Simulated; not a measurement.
# Sc3AlB: results and run times by method

The system is a crystal of composition Sc3AlB. A relaxation of cell and atoms at the r²SCAN level (5 atoms, 8×8×8 k mesh) needed 39 s, on 2 threads of an Arm Neoverse V2, building on an earlier run. Every run below took under a minute.

Starting cell: 5 atoms, space group Pm-3m, edges of 4.351 Å, angles of 90°, 16.47 Å³ per atom. Relaxation of cell and atoms, run with an electronic-structure code. Further output: DOS, Bader charges, populations and fields on a grid. Settings: plane waves to 500 eV with PAW; an 8×8×8 k mesh; no spin polarisation; started from an earlier run. r²SCAN took 39 s on 2 threads of an Arm Neoverse V2. Result: relaxed volume 20.05 Å³/atom, no gap.

Starting cell: 5 atoms, space group R3m, edges of 4.851 Å, angles of 90°, 22.83 Å³ per atom. Relaxation of cell and atoms, run with an electronic-structure code. Settings: plane waves to 420 eV with PAW; a 4×4×4 k mesh; no spin polarisation. PBE took 36 s on 1 thread of an Arm Neoverse N1. Result: relaxed volume 20.08 Å³/atom, no gap.

The r²SCAN run was launched with `dft run input.yaml --threads 2 --pin off --max-ram 3584MiB --backend cpu --events-out ev --progress --plain --runs-dir out`.

Times are wall-clock times, each measured once on a host shared with other jobs, which makes it rough. The times of the program are those of a development build of December 2026. Results belong to these settings; their convergence is not shown here.
